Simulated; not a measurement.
# How long does r²SCAN take for SrGe2?

The system is a crystal of composition SrGe2. A relaxation of cell and atoms at the r²SCAN level (3 atoms, 12×12×8 k mesh) finished in 2.1 min, on 1 thread of an Arm Neoverse V1. Every run below took under five minutes.

Starting cell: 3 atoms, space group P-3m1, edges of 4.132, 4.132 and 5.148 Å, angles of 90°, 90° and 120°, 25.37 Å³ per atom. Relaxations of cell and atoms, run with an electronic-structure code. Settings: a 12×12×8 k mesh; no spin polarisation. Each run used 1 thread of an Arm Neoverse V1.

| Method | Basis | Relaxed volume (Å³/atom) | Gap (eV) | Wall time |
| --- | --- | --- | --- | --- |
| PBE | PAW, 420 eV | 25.96 | none | 59 s |
| r²SCAN | PAW, 500 eV | 25.33 | none | 2.1 min |

No ratio is drawn from the two times, since the runs differ in settings.

The r²SCAN run was launched with `dft run input.yaml --threads 1 --pin off --max-ram 2560MiB --backend cpu --events-out ev --progress --plain --runs-dir out`.

Times are wall-clock times, each measured once on a shared host, where other jobs can slow it. The program was a development build of December 2026, and later builds may differ in speed. The results hold for the settings shown, and need not be converged.
